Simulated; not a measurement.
# The cost of calculations on EuGa

The system is a periodic cell of composition EuGa. A relaxation of cell and atoms at the r²SCAN level (8 atoms, 6×6×6 k mesh) took 24 min, on 8 threads of an Arm Neoverse V1.

Starting cell: 8 atoms, space group P-1, edges of 5.898, 6.314 and 6.568 Å, angles of 68°, 79° and 84.5°, 27.81 Å³ per atom. Relaxations of cell and atoms, computed with an electronic-structure code. Further output: populations. Settings: a 6×6×6 k mesh; spin-polarised. Each run used 8 threads of an Arm Neoverse V1.
- PBE (plane waves to 420 eV with PAW; also fields on a grid): 21 min; relaxed volume 25.99 Å³/atom, no gap, net moment 27.72 μB
- PBEsol (plane waves to 420 eV with PAW; also fields on a grid): 14 min; relaxed volume 24.08 Å³/atom, no gap, net moment 27.67 μB
- r²SCAN (plane waves to 500 eV with PAW): 24 min; relaxed volume 26.36 Å³/atom, no gap, net moment 28.38 μB

No ratio to PBE is drawn for r²SCAN, since the runs differ in settings.

The r²SCAN run was launched with `dft run input.yaml --threads 8 --pin off --max-ram 14336MiB --backend cpu --events-out ev --progress --plain --runs-dir out`.

Times are wall-clock times, each measured once on a host shared with other jobs, which makes it rough. The times of the program are those of a development build of December 2026. Some runs may not have reached the lowest state. The results hold for the settings shown, and need not be converged.
